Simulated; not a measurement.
# What PBE and r²SCAN cost for V24Si47

The system is a supercell of composition V24Si47. A relaxation of the atoms at the r²SCAN level (71 atoms, 6×6×2 k mesh) took 23 min, on 8 threads of an AMD EPYC 7R43 (Zen 3).

Starting cell: 71 atoms, edges of 9.065, 9.065 and 12.640 Å, angles of 90°, 90° and 120°, 12.67 Å³ per atom. Relaxation of the atoms, run with an electronic-structure code. Settings: plane waves to 500 eV with PAW; a 6×6×2 k mesh; no spin polarisation. r²SCAN took 23 min on 8 threads of an AMD EPYC 7R43 (Zen 3). Result: no gap.

Another structure of this composition, at the start: 71 atoms, edges of 9.134, 9.134 and 12.724 Å, angles of 90°, 90° and 120°, 12.95 Å³ per atom. Relaxation of the atoms, computed with an electronic-structure code. Settings: plane waves to 420 eV with PAW; a 6×6×2 k mesh; no spin polarisation. PBE took 7.6 min on 8 threads of an Intel Xeon 6975P-C (Granite Rapids). Result: no gap.

The r²SCAN run was launched with `dft run input.yaml --threads 8 --pin off --max-ram 34816MiB --backend cpu --events-out ev --progress --plain --runs-dir out`.

Times are wall-clock times, each measured once on a shared host, where other jobs can slow it. The times of the program are those of a development build of December 2026. The results hold for the settings shown, and need not be converged.
